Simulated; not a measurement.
# What HF and r²SCAN cost for MgGeSiH4

MgGeSiH4 (SMILES [MgH2-][Ge+]=[SiH2]) has 7 atoms, and is taken here as neutral and with spin multiplicity 3, which need not be its ground state. A run at the r²SCAN-D4/def2-SVP level (88 basis functions) needed 5.7 s, on 1 thread of an Arm Neoverse V2. Every run below took under ten seconds.

Neighbour distances: Ge–Si 2.27 Å, Mg–Ge 2.70 Å, Si–H 1.49 to 1.50 Å, Mg–H 1.64 to 1.67 Å. Single points, run with an electronic-structure code. Settings: unrestricted. Each one ran with 1 thread of an Arm Neoverse V2.

| Method | Basis | Energy (hartree) | Wall time | Notes |
| --- | --- | --- | --- | --- |
| r²SCAN-D4 | def2-SVP (88 functions) | −2568.36472 | 5.7 s | no search from other starts |
| HF | STO-3G (40 functions) | −2536.60355 | 0.92 s |  |

No cost ratio is given, since the runs differ in settings.

The r²SCAN-D4/def2-SVP run was launched with `dft run input.yaml --threads 1 --pin off --max-ram 2610MiB --events-out events.jsonl --progress --plain --runs-dir runs`.

Each time is the wall time of a single run on a host shared with other jobs, which makes it rough. The program was a development build of December 2026, and later builds may differ in speed. Unless noted, its times include a search for a lower state from other starts. The results hold for the settings shown, and need not be converged.
